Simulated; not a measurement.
# The cost of calculations on Ta4Si2

Ta4Si2 has 6 atoms, and is taken here as neutral and with spin multiplicity 3, which need not be its ground state. A run at the MP2/def2-TZVP level (234 basis functions) needed 24 s, on 4 threads of an Intel Xeon Platinum 8488C (Sapphire Rapids), building on an earlier run.

Neighbour distances: Ta–Ta 2.52 to 3.98 Å, Ta–Si 2.50 to 2.62 Å. Single points, computed with an electronic-structure code. Settings: def2-TZVP (234 functions); unrestricted; no search from other starts; core potential; started from an earlier run. Each one ran with 4 threads of an Intel Xeon Platinum 8488C (Sapphire Rapids).
- PBE-D4: 9.0 s; energy −806.85633 hartree
- r²SCAN-D4: 43 s; energy −807.02546 hartree
- PBE0-D4: 20 s; energy −806.66843 hartree
- r²SCANh-D4: 77 s; energy −806.92329 hartree
- ωB97M-V: 63 s; energy −806.47376 hartree
- MP2 (10 frozen orbitals): 24 s; energy −804.85094 hartree, correlation energy −1.70545 hartree

No ratio to PBE-D4 is drawn for the higher levels, because of a start from an earlier run. ⟨S²⟩ of the unrestricted determinant reaches 5.11, against 2.00 for a pure spin state.

The MP2 run was launched with `dft run in.yaml --threads 4 --pin off --events-out ev --progress --plain --max-ram 4787MiB`.

Times are wall-clock times, each measured once on a shared host, where other jobs can slow it. The times of the program are those of a development build of December 2026. Results belong to these settings; their convergence is not shown here.
